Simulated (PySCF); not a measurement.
# How long does PBE0 take for P4Se2S?

P4Se2S has 7 atoms, and is taken here as neutral and with spin multiplicity 1. An NMR calculation at the PBE0/pcSseg-1 level (202 basis functions) needed 56 s in PySCF, on 1 thread of an Arm Neoverse V1. Every run below took under a minute.

Neighbour distances: P–Se 2.24 to 2.26 Å, P–S 2.12 Å, P–P 2.25 Å. NMR calculations, run with PySCF 2.14.0 (with in-house routines). Settings: pcSseg-1 (202 functions); density fitting. Hardware for each run: 1 thread of an Arm Neoverse V1.
- PBE0 (also field gradients, a triplet excitation and fields on a grid): 56 s; HOMO–LUMO gap 4.75 eV
- ωB97X-D: 58 s; HOMO–LUMO gap 8.12 eV

No cost ratio is given, since the runs differ in settings.

Times are wall-clock times, each measured once on a shared host, where other jobs can slow it. The results hold for the settings shown, and need not be converged.
